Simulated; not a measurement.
# How long does r²SCAN take for C6H7FO?

C6H7FO (SMILES CC1C=COC=C1F) has 15 atoms, and is taken here as neutral and with spin multiplicity 1. A run at the r²SCAN-D4/def2-SVP level (147 basis functions) finished in 1.3 s, on 4 threads of an Intel Xeon Platinum 8375C (Ice Lake). Every run below took under ten seconds.

Neighbour distances: C–F 1.35 Å, C–O 1.36 Å, C–C 1.32 to 1.54 Å, C–H 1.08 to 1.10 Å. Single points, run with an electronic-structure code. Hardware for each run: 4 threads of an Intel Xeon Platinum 8375C (Ice Lake).
- r²SCAN-D4 (def2-SVP, 147 functions; no search from other starts): 1.3 s; energy −407.34514 hartree
- HF (STO-3G, 47 functions): 0.20 s; energy −400.34221 hartree

No cost ratio is given, since the runs differ in settings.

The r²SCAN-D4/def2-SVP run was launched with `dft run input.yaml --threads 4 --pin off --max-ram 7830MiB --events-out events.jsonl --progress --plain --runs-dir runs`.

Each time is the wall time of a single run on a host shared with other jobs, which makes it rough. The program was a development build of December 2026, and later builds may differ in speed. Unless noted, its times include a search for a lower state from other starts. The results hold for the settings shown, and need not be converged.
